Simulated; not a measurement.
# The cost of calculations on C6H7NO2

C6H7NO2 (SMILES CC(=O)C1=CC1C(=N)O) has 16 atoms, and is taken here as neutral and with spin multiplicity 1. A run at the CCSD(T)/def2-SVP level (161 basis functions) took 87 s, on 2 threads of an Intel Xeon Platinum 8375C (Ice Lake).

Neighbour distances include: C–O 1.21 to 1.35 Å, C–N 1.27 Å, C–C 1.30 to 1.52 Å, O–H 0.97 Å. Single points, computed with an electronic-structure code. Hardware for each run: 2 threads of an Intel Xeon Platinum 8375C (Ice Lake).

| Method | Basis | Energy (hartree) | Correlation energy (hartree) | Wall time | Notes |
| --- | --- | --- | --- | --- | --- |
| MP2 | def2-TZVPP (377 functions) | −437.15372 | −1.61732 | 27 s | 9 frozen orbitals |
| CCSD(T) | def2-SVP (161 functions) | −436.44964 | −1.41615 | 87 s | 9 frozen orbitals |

No cost ratio is given, since the runs differ in settings.

Another geometry was used too. Neighbour distances include: C–O 1.21 to 1.34 Å, C–N 1.26 Å, C–C 1.30 to 1.52 Å, O–H 0.97 Å. Single point, computed with an electronic-structure code. Settings: def2-SVP (161 functions); no search from other starts. r²SCAN-D4 took 3.9 s on 2 threads of an Intel Xeon Platinum 8375C (Ice Lake). Result: energy −437.39419 hartree, HOMO–LUMO gap 3.23 eV.

The CCSD(T)/def2-SVP run was launched with `dft run input.yaml --threads 2 --pin off --max-ram 5220MiB --events-out events.jsonl --progress --plain --runs-dir runs`.

Times are wall-clock times, each measured once on a host shared with other jobs, which makes it rough. The program was a development build of December 2026, and later builds may differ in speed. Unless noted, its times include a search for a lower state from other starts. The results hold for the settings shown, and need not be converged.
